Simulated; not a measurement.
# C2H3LiOZn at 2 levels of theory: results, times and hardware

C2H3LiOZn has 8 atoms, and is taken here as neutral and with spin multiplicity 1. A run at the r²SCAN-D4/def2-SVP level (97 basis functions) finished in 1.5 s, on 1 thread of an AMD EPYC 9R45 (Zen 5).

Neighbour distances include: Zn–O 1.76 Å, Zn–C 2.13 Å, Li–Zn 2.58 Å, C–O 1.29 Å. Single points, run with an electronic-structure code. Each one ran with 1 thread of an AMD EPYC 9R45 (Zen 5).
- r²SCAN-D4 (def2-SVP, 97 functions; no search from other starts): 1.5 s; energy −1939.52230 hartree
- HF (STO-3G, 41 functions): 0.38 s; energy −1914.85381 hartree

No cost ratio is given, since the runs differ in settings.

The r²SCAN-D4/def2-SVP run was launched with `dft run input.yaml --threads 1 --pin off --max-ram 2610MiB --events-out events.jsonl --progress --plain --runs-dir runs`.

Times are wall-clock times, each measured once on a host shared with other jobs, which makes it rough. The program was a development build of December 2026, and later builds may differ in speed. Unless noted, its times include a search for a lower state from other starts. The results hold for the settings shown, and need not be converged.
